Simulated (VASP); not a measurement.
# The cost of calculations on CsBr

The system is CsBr in a periodic box. A run at the r²SCAN level (2 atoms, 1×1×1 k mesh) needed 6.5 min in VASP, with 1 MPI rank on an Intel Xeon Platinum 8375C (Ice Lake).

Cell: 2 atoms, edges of 9.000, 9.000 and 13.000 Å, angles of 90°. Single points with forces, run with VASP 6.6.1. Settings: a 1×1×1 k mesh; no spin polarisation.

| Method | Basis | Gap (eV) | Largest force (eV/Å) | Wall time | Hardware | Notes |
| --- | --- | --- | --- | --- | --- | --- |
| PBE | PAW (Br, Cs_sv), 520 eV | 2.82 | 0.022 | 78 s | 1 MPI rank, Intel Xeon Platinum 8559C (Emerald Rapids) | also stress and fields on a grid |
| SCAN | PAW (Br, Cs_sv), 440 eV | 3.67 | 0.066 | 7.7 min | 1 MPI rank, AMD EPYC 9R14 (Zen 4) |  |
| r²SCAN | PAW (Br, Cs_sv), 550 eV | 3.70 | 0.087 | 6.5 min | 1 MPI rank, Intel Xeon Platinum 8375C (Ice Lake) |  |

No ratio to PBE is drawn for SCAN or r²SCAN, since the runs differ in hardware and settings.

The starting cell is the same as above. Relaxation of the atoms, computed with VASP 6.6.1. Settings: plane waves to 520 eV with PAW (Br, Cs_sv); a 1×1×1 k mesh; no spin polarisation. r²SCAN-D4 took 11 min with 1 MPI rank on an Intel Xeon Platinum 8559C (Emerald Rapids). Result: gap 3.64 eV.

The r²SCAN run was launched with `mpirun -np 1 vasp_gam > vasp.out`.

Times are wall-clock times, each measured once on a shared host, where other jobs can slow it. Gaps lie between the cell's highest filled and lowest empty level on the k mesh. The results hold for the settings shown, and need not be converged.
